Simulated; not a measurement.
# Timings for CH9FO2Si3: r²SCAN, CCSD(T) and more

CH9FO2Si3 (SMILES FC[SiH](O[SiH3])O[SiH3]) has 16 atoms, and is taken here as neutral and with spin multiplicity 1. A run at the CCSD(T)/def2-SVP level (155 basis functions) finished in 40 s, on 4 threads of an Arm Neoverse V1. Every run below took under a minute.

Neighbour distances include: Si–O 1.65 to 1.67 Å, Si–C 1.89 Å, C–F 1.40 Å, Si–H 1.49 Å. Single points, computed with an electronic-structure code. Each one ran with 4 threads of an Arm Neoverse V1.
- MP2 (def2-TZVPP, 376 functions; 19 frozen orbitals): 12 s; energy −1160.67953 hartree, correlation energy −1.25266 hartree
- CCSD(T) (def2-SVP, 155 functions; 19 frozen orbitals): 40 s; energy −1159.81140 hartree, correlation energy −1.07203 hartree

No cost ratio is given, since the runs differ in settings.

Another geometry was used too. Neighbour distances include: Si–O 1.61 to 1.63 Å, Si–C 1.91 Å, C–F 1.38 Å, Si–H 1.45 to 1.46 Å. Single point, computed with an electronic-structure code. Settings: def2-SVP (155 functions); no search from other starts. r²SCAN-D4 took 2.5 s on 4 threads of an Arm Neoverse V1. Result: energy −1161.70286 hartree.

The CCSD(T)/def2-SVP run was launched with `dft run input.yaml --threads 4 --pin off --max-ram 7830MiB --events-out events.jsonl --progress --plain --runs-dir runs`.

Each time is the wall time of a single run on a shared host, where other jobs can slow it. The program was a development build of December 2026, and later builds may differ in speed. Unless noted, its times include a search for a lower state from other starts. Results belong to these settings; their convergence is not shown here.
